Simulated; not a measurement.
# Timings for C4H8F2Ge: r²SCAN, CCSD(T) and more

C4H8F2Ge (SMILES CCC(F)=[CH][GeH2][F]) has 15 atoms, and is taken here as neutral and with spin multiplicity 1. A run at the CCSD(T)/def2-SVP level (156 basis functions) finished in 67 s, on 4 threads of an Arm Neoverse V1. Every run below took under five minutes.

Neighbour distances include: Ge–F 1.78 Å, Ge–C 1.93 Å, C–F 1.35 Å, C–C 1.35 to 1.54 Å. Single points, computed with an electronic-structure code. Hardware for each run: 4 threads of an Arm Neoverse V1.

| Method | Basis | Energy (hartree) | Correlation energy (hartree) | Wall time | Notes |
| --- | --- | --- | --- | --- | --- |
| MP2 | def2-TZVPP (346 functions) | −2431.96131 | −1.42374 | 12 s | 15 frozen orbitals |
| CCSD(T) | def2-SVP (156 functions) | −2431.08203 | −1.23380 | 67 s | 15 frozen orbitals |

No cost ratio is given, since the runs differ in settings.

Another geometry was used too. Neighbour distances include: Ge–F 1.75 Å, Ge–C 1.94 Å, C–F 1.35 Å, C–C 1.33 to 1.53 Å. Single point, computed with an electronic-structure code. Settings: def2-SVP (156 functions); no search from other starts. r²SCAN-D4 took 2.5 s on 4 threads of an Arm Neoverse V1. Result: energy −2433.22437 hartree.

The CCSD(T)/def2-SVP run was launched with `dft run input.yaml --threads 4 --pin off --max-ram 7830MiB --events-out events.jsonl --progress --plain --runs-dir runs`.

Each time is the wall time of a single run on a shared host, where other jobs can slow it. The times of the program are those of a development build of December 2026. Unless noted, its times include a search for a lower state from other starts. Results belong to these settings; their convergence is not shown here.
